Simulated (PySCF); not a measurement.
# Timings for C3H5ClO2Si: B97-D, B3LYP and more

C3H5ClO2Si (SMILES C[Si]1(Cl)OC=CO1) has 12 atoms, and is taken here as neutral and with spin multiplicity 1. An NMR calculation at the B3LYP/pcSseg-1 level (158 basis functions) took 16 s in PySCF, on 1 thread of an Arm Neoverse V1. Every run below took under a minute.

Neighbour distances include: Si–Cl 2.06 Å, Si–O 1.69 Å, Si–C 1.84 Å, C–O 1.37 Å. NMR calculations, computed with PySCF 2.14.0 (with in-house routines). Settings: pcSseg-1 (158 functions); density fitting. Each one ran with 1 thread of an Arm Neoverse V1.

| Method | Mean C shielding (ppm) | Mean H shielding (ppm) | HOMO–LUMO gap (eV) | Wall time |
| --- | --- | --- | --- | --- |
| B97-D | 90.3 | 28.41 | 5.07 | 25 s |
| KT3 | 96.4 | 28.31 | 5.01 | 25 s |
| B3LYP | 86.3 | 28.37 | 6.77 | 16 s |
| B97-2 | 93.1 | 28.34 | 6.93 | 20 s |
| BHandHLYP | 90.5 | 28.41 | 9.30 | 18 s |

On like hardware and at like settings, B3LYP took about 0.66 times as long as B97-D. A ratio under one can come from fewer iterations or a quieter host.

Times are wall-clock times, each measured once on a shared host, where other jobs can slow it. The results hold for the settings shown, and need not be converged.
